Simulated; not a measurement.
How long does CCSD(T) take for C5H10O3?

C5H10O3 (SMILES C1COCOCCO1) has 18 atoms, and is taken here as neutral and with spin multiplicity 1. A run at the CCSD(T)/def2-TZVPP level (388 basis functions) took 15 s, on one NVIDIA H100 GPU and 2 threads of an AMD EPYC 7R13 (Zen 3).

Neighbour distances: C–O 1.39 to 1.41 Å, C–C 1.51 Å, C–H 1.09 to 1.10 Å. Single points, computed with an electronic-structure code. Each run used one NVIDIA H100 GPU and 2 threads of an AMD EPYC 7R13 (Zen 3).

Method     Basis                       Energy (hartree)  Correlation energy (hartree)  HOMO–LUMO gap (eV)  Dipole (D)  Wall time  Notes
LDA        def2-TZVPP (388 functions)  −418.92760        –                             6.31                –           1.9 s
revPBE-D4  def2-TZVPP (388 functions)  −422.26249        –                             6.46                –           2.0 s
B97M-V     def2-TZVPP (388 functions)  −422.28701        –                             7.03                –           3.2 s
r²SCAN-D4  def2-TZVPP (388 functions)  −422.12576        –                             7.29                1.01        3.0 s      also forces
HSE06-D4   def2-TZVPP (388 functions)  −421.86667        –                             8.00                –           3.0 s
LC-ωPBE    def2-TZVPP (388 functions)  −422.10126        –                             13.59               –           2.5 s
PBE0-D4    def2-TZVPP (388 functions)  −421.88934        –                             8.78                –           2.2 s
B2PLYP     def2-TZVPP (388 functions)  −422.02273        –                             –                   –           3.0 s      8 frozen orbitals
MP2        def2-QZVPP (756 functions)  −421.55630        −1.65851                      –                   –           5.5 s      8 frozen orbitals
RPA@PBE    def2-TZVPP (388 functions)  −422.25418        −2.46828                      –                   –           3.4 s      8 frozen orbitals
CCSD(T)    def2-TZVPP (388 functions)  −421.53990        −1.66144                      –                   –           15 s       8 frozen orbitals

No ratio to LDA/def2-TZVPP is drawn for the higher levels, because of different settings or a GPU on a shared host.

The CCSD(T)/def2-TZVPP run was launched with:
    dft run in.yaml --threads 2 --pin off --events-out ev --progress --plain --max-ram 22528MiB --backend cuda --devices 0, --max-vram 18GiB

Times are wall-clock times, each measured once on a shared host, where other jobs can slow it. Other jobs may have used the GPU too. The times of the program are those of a development build of December 2026. Unless noted, its times include a search for a lower state from other starts. Results belong to these settings; their convergence is not shown here.
